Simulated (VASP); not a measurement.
# N: results and run times by method

The system is a periodic cell of composition N. A run at the r²SCAN level (1 atom, 1×1×1 k mesh) needed 24 min in VASP, with 1 MPI rank on an Intel Xeon Platinum 8488C (Sapphire Rapids).

Cell: 1 atom, edges of 15.000, 15.500 and 16.000 Å, angles of 90°. Single points with populations, computed with VASP 6.6.1. Settings: plane waves to 520 eV with PAW (N); a 1×1×1 k mesh; spin-polarised; symmetry off.
- LDA: 4.6 min with 1 MPI rank on an AMD EPYC (Zen 4); gap 3.88 eV, net moment 3.00 μB
- PBE (also fields on a grid): 10 min with 1 MPI rank on an Intel Xeon; gap 4.17 eV, net moment 3.00 μB
- r²SCAN: 24 min with 1 MPI rank on an Intel Xeon Platinum 8488C (Sapphire Rapids); gap 5.72 eV, net moment 3.00 μB

No ratio to PBE is drawn for r²SCAN, since the runs differ in hardware and settings. From PBE to r²SCAN the gap goes from 4.17 to 5.72 eV. The time of r²SCAN includes a first step with PBE, which took 3.9 min.

Each step of the r²SCAN run was launched with `mpirun -np 1 vasp_gam > vasp.out`.

Times are wall-clock times, each measured once on a shared host, where other jobs can slow it. Gaps lie between the cell's highest filled and lowest empty level on the k mesh. Results belong to these settings; their convergence is not shown here.
